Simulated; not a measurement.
# BeRh2Ga at 2 levels of theory: results, times and hardware

The system is a crystal of composition BeRh2Ga. A relaxation of cell and atoms at the r²SCAN level (4 atoms, 14×14×14 k mesh) needed 78 s, on 1 thread of an Intel Xeon Platinum 8175M (Skylake). Every run below took under five minutes.

Starting cell: 4 atoms, space group Fm-3m, edges of 4.130 Å, angles of 60°, 12.45 Å³ per atom. Relaxations of cell and atoms, run with an electronic-structure code. Settings: a 14×14×14 k mesh; no spin polarisation.

| Method | Basis | Relaxed volume (Å³/atom) | Gap (eV) | Wall time | Hardware |
| --- | --- | --- | --- | --- | --- |
| PBE | PAW, 420 eV | 12.44 | none | 25 s | 1 thread, Arm Neoverse V1 |
| r²SCAN | PAW, 500 eV | 12.14 | none | 78 s | 1 thread, Intel Xeon Platinum 8175M (Skylake) |

No ratio is drawn from the two times, since the runs differ in hardware and settings.

The r²SCAN run was launched with `dft run input.yaml --threads 1 --pin off --max-ram 2560MiB --backend cpu --events-out ev --progress --plain --runs-dir out`.

Each time is the wall time of a single run on a host shared with other jobs, which makes it rough. The times of the program are those of a development build of December 2026. Results belong to these settings; their convergence is not shown here.
